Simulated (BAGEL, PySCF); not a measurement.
Timings for BAsNH5: HF and MP2

BAsNH5 has 8 atoms, and is taken here with a charge of +1 and with spin multiplicity 2. A run at the MP2/aug-cc-pVDZ level (127 basis functions) finished in 54 s in PySCF, on 1 thread of an Arm Neoverse V1. Every run below took under a minute.

Neighbour distances include: B–As 2.04 Å, B–N 1.38 Å, As–H 1.50 to 1.51 Å, N–H 1.01 Å. Single point, run with PySCF 2.14.0. Settings: aug-cc-pVDZ (127 functions); unrestricted. MP2 (11 frozen orbitals) took 54 s on 1 thread of an Arm Neoverse V1. Result: energy −2316.33818 hartree, correlation energy −0.38579 hartree.

The geometry is the same as above. Single point, computed with BAGEL 1.2.2. Settings: def2-SVPD (118 functions); unrestricted; density fitting with qzvpp-jkfit. HF took 4.5 s on 1 thread of an AMD EPYC 9R45 (Zen 5). Result: energy −2315.63881 hartree.

The MP2/aug-cc-pVDZ run was launched with:
    OMP_NUM_THREADS=1 python job.py

Times are wall-clock times, each measured once on a shared host, where other jobs can slow it. Results belong to these settings; their convergence is not shown here.
